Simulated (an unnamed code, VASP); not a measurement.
# How long does r²SCAN take for Rb2KTlBr6?

The system is a crystal of composition Rb2KTlBr6. A run at the r²SCAN level (10 atoms, 3×3×3 k mesh) took 7.9 min in VASP, with 1 MPI rank on an AMD EPYC 7R43 (Zen 3).

Cell: 10 atoms, space group Fm-3m, edges of 8.365 Å, angles of 60°, 41.38 Å³ per atom. Single point with forces, stress and fields on a grid, computed with VASP 6.6.1. Settings: plane waves to 550 eV with PAW (Br, K_sv, Rb_sv, Tl_d); a 3×3×3 k mesh; no spin polarisation. r²SCAN took 7.9 min with 1 MPI rank on an AMD EPYC 7R43 (Zen 3). Result: gap 1.71 eV, pressure −0.8 GPa, largest force 0.109 eV/Å.

The time of r²SCAN includes a first step with PBE, which took 1.8 min. A busy host probably lengthened the run of r²SCAN.

The cell is the same as above. Single point with forces, stress and fields on a grid, computed with the unnamed code. Settings: plane waves to 420 eV with PAW; a 4×4×4 k mesh; no spin polarisation. PBE result: gap 1.38 eV, pressure 0.0 GPa.

Each step of the r²SCAN run was launched with `mpirun -np 1 vasp_std > vasp.out`.

Each time is the wall time of a single run on a host shared with other jobs, which makes it rough. Gaps are read on the k mesh, which can miss the band edges. The results hold for the settings shown, and need not be converged.
